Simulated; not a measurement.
What PBE and r²SCAN cost for Ca2P

The system is a crystal of composition Ca2P. A run at the r²SCAN level (3 atoms, 12×12×12 k mesh) took 48 s, on 1 thread of an Arm Neoverse V1. Every run below took under a minute.

Cell: 3 atoms, space group Fm-3m, edges of 4.827 Å, angles of 60°, 26.52 Å³ per atom. Single points with forces, stress, bands on a path, DOS, Bader charges, populations and fields on a grid, run with an electronic-structure code. Settings: a 12×12×12 k mesh; no spin polarisation. Each one ran with 1 thread of an Arm Neoverse V1.

Method  Basis        Gap (eV)  Pressure (GPa)  Wall time
PBE     PAW, 420 eV  none      0.0             30 s
r²SCAN  PAW, 500 eV  none      −0.3            48 s

No cost ratio is given, since the runs differ in settings.

The r²SCAN run was launched with:
    dft run input.yaml --threads 1 --pin off --max-ram 2048MiB --backend cpu --events-out ev --progress --plain --runs-dir out

Each time is the wall time of a single run on a shared host, where other jobs can slow it. The times of the program are those of a development build of December 2026. The results hold for the settings shown, and need not be converged.
